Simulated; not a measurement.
TeO4: results and run times by method

The system is a crystal of composition TeO4. A run at the r²SCAN level (5 atoms, 8×8×8 k mesh) needed 29 s, on 1 thread of an AMD EPYC 7R43 (Zen 3). Every run below took under five minutes.

Cell: 5 atoms, space group C2/m, edges of 3.888, 3.888 and 4.881 Å, angles of 98.5°, 98.5° and 89.3°, 14.43 Å³ per atom. Single points with forces and stress, computed with an electronic-structure code. Settings: an 8×8×8 k mesh; no spin polarisation. Each run used 1 thread of an AMD EPYC 7R43 (Zen 3).

Method  Basis        Gap (eV)  Pressure (GPa)  Largest force (eV/Å)  Wall time  Notes
PBE     PAW, 420 eV  none      0.0             0.002                 96 s       also bands on a path, DOS, Bader charges, populations and fields on a grid
r²SCAN  PAW, 500 eV  none      −7.0            0.450                 29 s

No ratio is drawn from the two times, since the runs differ in settings.

The r²SCAN run was launched with:
    dft run input.yaml --threads 1 --pin off --max-ram 2560MiB --backend cpu --events-out ev --progress --plain --runs-dir out

Times are wall-clock times, each measured once on a shared host, where other jobs can slow it. The program was a development build of December 2026, and later builds may differ in speed. The results hold for the settings shown, and need not be converged.
